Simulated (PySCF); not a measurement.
# CH5OSi2 at 2 levels of theory: results, times and hardware

CH5OSi2 has 9 atoms, and is taken here with a charge of +1 and with spin multiplicity 3, which need not be its ground state. A run at the PBE0-D3(BJ)/def2-TZVP level (166 basis functions) finished in 18 s in PySCF, on 1 thread of an Arm Neoverse N1. Every run below took under a minute.

Neighbour distances: Si–O 1.61 to 1.63 Å, Si–C 1.87 Å, Si–H 1.44 to 1.45 Å, C–H 1.09 Å. Single point, run with PySCF 2.14.0 (with in-house routines). Settings: def2-TZVP (166 functions); unrestricted; density fitting. M06-2X took 35 s on 1 thread of an Intel Xeon at 2.7 GHz. Result: energy −694.98942 hartree.

Another geometry was used too. Neighbour distances: Si–O 1.61 to 1.63 Å, Si–C 1.88 Å, Si–H 1.44 to 1.45 Å, C–H 1.09 Å. Single point, run with PySCF 2.14.0 (with in-house routines). Settings: def2-TZVP (166 functions); unrestricted; density fitting. PBE0-D3(BJ) took 18 s on 1 thread of an Arm Neoverse N1. Result: energy −694.71000 hartree.

Times are wall-clock times, each measured once on a shared host, where other jobs can slow it. Results belong to these settings; their convergence is not shown here.
